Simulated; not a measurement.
# The cost of calculations on C6H6BF

C6H6BF (SMILES C=CC1=CBC(F)=C1) has 14 atoms, and is taken here as neutral and with spin multiplicity 1. A run at the r²SCAN-D4/def2-SVP level (142 basis functions) took 7.5 s, on 2 threads of an AMD EPYC (Zen 3). Every run below took under ten seconds.

Neighbour distances include: C–F 1.35 Å, C–C 1.33 to 1.49 Å, B–C 1.55 to 1.58 Å, C–H 1.08 Å. Single points, computed with an electronic-structure code. Each run used 2 threads of an AMD EPYC (Zen 3).

| Method | Basis | Energy (hartree) | HOMO–LUMO gap (eV) | Wall time | Notes |
| --- | --- | --- | --- | --- | --- |
| r²SCAN-D4 | def2-SVP (142 functions) | −356.38834 | 1.58 | 7.5 s | no search from other starts |
| HF | STO-3G (46 functions) | −350.22202 | – | 1.2 s |  |

No ratio is drawn from the two times, since the runs differ in settings.

The r²SCAN-D4/def2-SVP run was launched with `dft run input.yaml --threads 2 --pin off --max-ram 5220MiB --events-out events.jsonl --progress --plain --runs-dir runs`.

Each time is the wall time of a single run on a shared host, where other jobs can slow it. The times of the program are those of a development build of December 2026. Unless noted, its times include a search for a lower state from other starts. The results hold for the settings shown, and need not be converged.
